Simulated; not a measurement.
# The cost of calculations on AlGeF

AlGeF has 3 atoms, and is taken here as neutral and with spin multiplicity 5, which need not be its ground state. A run at the CCSDT(Q)/cc-pVDZ level (59 basis functions) finished in 74 s, on 1 thread of an Arm Neoverse N1. Every run below took under five minutes.

Neighbour distances: Al–Ge 2.41 Å, Al–F 1.65 Å. Single points, run with an electronic-structure code. Hardware for each run: 1 thread of an Arm Neoverse N1.

| Method | Basis | Energy (hartree) | Correlation energy (hartree) | Dipole (D) | Wall time | Notes |
| --- | --- | --- | --- | --- | --- | --- |
| PBE | cc-pVDZ (59 functions) | −2418.61016 | – | – | 7.5 s | unrestricted |
| r²SCAN | cc-pVDZ (59 functions) | −2419.07642 | – | 1.67 | 21 s | unrestricted; also forces |
| HF | cc-pVDZ (59 functions) | −2416.63810 | – | – | 3.9 s | unrestricted |
| B3LYP | cc-pVDZ (59 functions) | −2419.20832 | – | – | 5.0 s | unrestricted |
| CAM-B3LYP | cc-pVDZ (59 functions) | −2419.23708 | – | – | 6.0 s | unrestricted |
| PBE0 | cc-pVDZ (59 functions) | −2418.68271 | – | 1.70 | 6.0 s | unrestricted; also forces |
| PBE-QIDH | cc-pVDZ (59 functions) | −2418.16640 | – | – | 10 s | 20 frozen orbitals; unrestricted |
| MP2 | cc-pVDZ (59 functions) | −2416.91791 | −0.27981 | – | 5.5 s | 20 frozen orbitals; unrestricted |
| RPA@PBE | cc-pVDZ (59 functions) | −2417.06306 | −0.46143 | – | 12 s | 20 frozen orbitals; unrestricted |
| CCSD(T) | cc-pVDZ (59 functions) | −2416.94316 | −0.30506 | – | 22 s | 20 frozen orbitals; unrestricted; also forces |
| CCSDT | 6-31G (51 functions) | −2416.45845 | −0.18791 | – | 2.8 min | 20 frozen orbitals; restricted open-shell; no search from other starts; also forces |
| CCSDT(Q) | cc-pVDZ (59 functions) | −2416.94512 | −0.30701 | – | 74 s | 20 frozen orbitals; unrestricted |

No ratio to PBE/cc-pVDZ is drawn for the higher levels, because of different settings or searches for a lower state. CCSDT(Q)/cc-pVDZ lies 1.96 millihartree below CCSD(T)/cc-pVDZ.

The CCSDT(Q)/cc-pVDZ run was launched with `dft run in.yaml --threads 1 --pin off --events-out ev --progress --plain --max-ram 2393MiB`.

Times are wall-clock times, each measured once on a host shared with other jobs, which makes it rough. The times of the program are those of a development build of December 2026. Unless noted, its times include a search for a lower state from other starts. Results belong to these settings; their convergence is not shown here.
